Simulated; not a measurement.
# Timings for B6N: PBE, PBE0 and more

B6N has 7 atoms, and is taken here with a charge of +1 and with spin multiplicity 3, which need not be its ground state. A run at the PBE0-D4/def2-TZVP level (217 basis functions) needed 12 s, on 4 threads of an Arm Neoverse V1. Every run below took under a minute.

Neighbour distances: B–N 1.34 Å, B–B 1.52 to 1.90 Å. Single points, run with an electronic-structure code. Settings: def2-TZVP (217 functions); unrestricted; no search from other starts. Hardware for each run: 4 threads of an Arm Neoverse V1.

| Method | Energy (hartree) | Wall time | Notes |
| --- | --- | --- | --- |
| PBE-D4 | −203.09127 | 3.5 s | started from an earlier run |
| PBE0-D4 | −203.10632 | 12 s |  |
| ωB97X-V | −203.30194 | 28 s | started from an earlier run |

No ratio to PBE-D4 is drawn for PBE0-D4 or ωB97X-V, because of different settings or a start from an earlier run.

The PBE0-D4 run was launched with `dft run in.yaml --threads 4 --pin off --events-out ev --progress --plain --max-ram 4787MiB`.

Each time is the wall time of a single run on a shared host, where other jobs can slow it. The times of the program are those of a development build of December 2026. Results belong to these settings; their convergence is not shown here.
